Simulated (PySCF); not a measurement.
# C7H3O3: results and run times by method

C7H3O3 (SMILES C#Cc1coc(C(=O)[O-])c1) has 13 atoms, and is taken here with a charge of −1 and with spin multiplicity 1. An NMR calculation at the PBE0/pcSseg-1 level (185 basis functions) needed 54 s in PySCF, on 1 thread of an Arm Neoverse N1.

Neighbour distances: C–O 1.23 to 1.35 Å, C–C 1.20 to 1.56 Å, C–H 1.05 to 1.07 Å. NMR calculations with field gradients and a triplet excitation, computed with PySCF 2.14.0 (with in-house routines). Settings: pcSseg-1 (185 functions); density fitting.

| Method | Mean C shielding (ppm) | Mean H shielding (ppm) | HOMO–LUMO gap (eV) | Wall time | Hardware | Notes |
| --- | --- | --- | --- | --- | --- | --- |
| B97-D | 62.9 | 26.51 | 2.21 | 24 s | 1 thread, AMD EPYC 9R45 (Zen 5) |  |
| PBE0 | 61.7 | 26.24 | 4.63 | 54 s | 1 thread, Arm Neoverse N1 | also fields on a grid |

No ratio is drawn from the two times, since the runs differ in hardware and settings.

Each time is the wall time of a single run on a shared host, where other jobs can slow it. The results hold for the settings shown, and need not be converged.
